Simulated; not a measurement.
# The cost of calculations on InAl7N8

The system is a periodic cell of composition InAl7N8. A run at the r²SCAN level (96 atoms, 1×1×1 shifted k mesh) needed 6.4 s, on one NVIDIA H100 GPU and 4 threads of an AMD EPYC 7R13 (Zen 3).

Cell: 96 atoms, space group P1, edges of 9.490, 10.951 and 10.169 Å, angles of 90°, 11.01 Å³ per atom. Single point with forces, populations and analysis of states, computed with an electronic-structure code. Settings: plane waves to 500 eV with PAW; a 1×1×1 shifted k mesh; no spin polarisation; symmetry off. r²SCAN took 6.4 s on one NVIDIA H100 GPU and 4 threads of an AMD EPYC 7R13 (Zen 3). Result: gap 4.56 eV, largest force 0.099 eV/Å.

Starting cell: 96 atoms, space group P1, edges of 9.494, 10.962 and 10.142 Å, angles of 90°, 11.00 Å³ per atom. Relaxation of the atoms and part of the cell, run with an electronic-structure code. Further output: populations. Settings: plane waves to 420 eV with PAW; a 1×1×1 shifted k mesh; no spin polarisation; symmetry off. PBEsol took 9.6 s on one NVIDIA H100 GPU and 4 threads of an AMD EPYC 7R13 (Zen 3). Result: relaxed volume 11.01 Å³/atom, gap 3.98 eV.

The r²SCAN run was launched with `dft run in.yaml --threads 4 --pin off --max-ram 42750MiB --runs-dir r --events-out ev --progress --plain --backend cuda --devices 0, --max-vram 37GiB`.

Times are wall-clock times, each measured once on a shared host, where other jobs can slow it. Other jobs may have used the GPU too. The times of the program are those of a development build of December 2026. Gaps are read on the k mesh, which can miss the band edges. Results belong to these settings; their convergence is not shown here.
